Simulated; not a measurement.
# The cost of calculations on C2H10InNO

C2H10InNO has 15 atoms, and is taken here as neutral and with spin multiplicity 1. A run at the r²SCAN-D4/def2-SVP level (132 basis functions) took 3.9 s, on 2 threads of an Arm Neoverse V1. Every run below took under ten seconds.

Neighbour distances include: In–O 1.96 Å, In–C 2.72 Å, C–C 1.33 Å, In–H 1.68 to 1.69 Å. No bond of normal length joins C2H7InO and NH3, which come within 2.84 Å. Single points, computed with an electronic-structure code. Each one ran with 2 threads of an Arm Neoverse V1.
- r²SCAN-D4 (def2-SVP, 132 functions; no search from other starts; core potential): 3.9 s; energy −402.06162 hartree, HOMO–LUMO gap 4.19 eV
- HF (STO-3G, 57 functions): 0.60 s; energy −5890.98535 hartree

No cost ratio is given, since the runs differ in settings.

The r²SCAN-D4/def2-SVP run was launched with `dft run input.yaml --threads 2 --pin off --max-ram 6090MiB --events-out events.jsonl --progress --plain --runs-dir runs`.

Each time is the wall time of a single run on a host shared with other jobs, which makes it rough. The program was a development build of December 2026, and later builds may differ in speed. Unless noted, its times include a search for a lower state from other starts. Results belong to these settings; their convergence is not shown here.
